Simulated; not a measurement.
Na6: results and run times by method

Na6 has 6 atoms, and is taken here with a charge of −1 and with spin multiplicity 2. A run at the CCSD(T)/def2-SVPD level (108 basis functions) finished in 73 s, on 4 threads of an AMD EPYC 7B13 (Zen 3), building on an earlier run. Every run below took under five minutes.

Neighbour distances: Na–Na 3.44 to 3.80 Å. Single points, run with an electronic-structure code. Settings: unrestricted; no search from other starts. Each run used 4 threads of an AMD EPYC 7B13 (Zen 3).

Method   Basis                       Energy (hartree)  Correlation energy (hartree)  Wall time  Notes
PBE      def2-TZVPD (210 functions)  −973.13076        –                             8.0 s      started from an earlier run; also forces
revPBE   def2-TZVPD (210 functions)  −973.57714        –                             7.0 s      started from an earlier run
r²SCAN   def2-TZVPD (210 functions)  −973.62313        –                             41 s       started from an earlier run
HF       STO-3G (54 functions)       −957.61904        –                             0.35 s
BHLYP    def2-TZVPD (210 functions)  −973.73659        –                             24 s       started from an earlier run
PBE0     def2-TZVPD (210 functions)  −973.20948        –                             24 s       started from an earlier run
B2PLYP   def2-TZVPD (210 functions)  −973.38394        –                             19 s       6 frozen orbitals; started from an earlier run
MP2      def2-TZVPD (210 functions)  −972.21067        −1.06197                      18 s       6 frozen orbitals; started from an earlier run
CCSD(T)  def2-SVPD (108 functions)   −970.91719        −0.12144                      73 s       6 frozen orbitals; started from an earlier run

No ratio to PBE/def2-TZVPD is drawn for the higher levels, since the runs differ in settings. The highest filled level lies above zero in at least one run, where the extra charge is then held only by the finite basis. ⟨S²⟩ of the unrestricted determinant reaches 2.71, against 0.75 for a pure spin state. The T1 diagnostic reaches 0.056, so coupled cluster is less dependable here than usual.

The CCSD(T)/def2-SVPD run was launched with:
    dft run in.yaml --threads 4 --pin off --events-out ev --progress --plain --max-ram 4787MiB

Each time is the wall time of a single run on a shared host, where other jobs can slow it. The times of the program are those of a development build of December 2026. The results hold for the settings shown, and need not be converged.
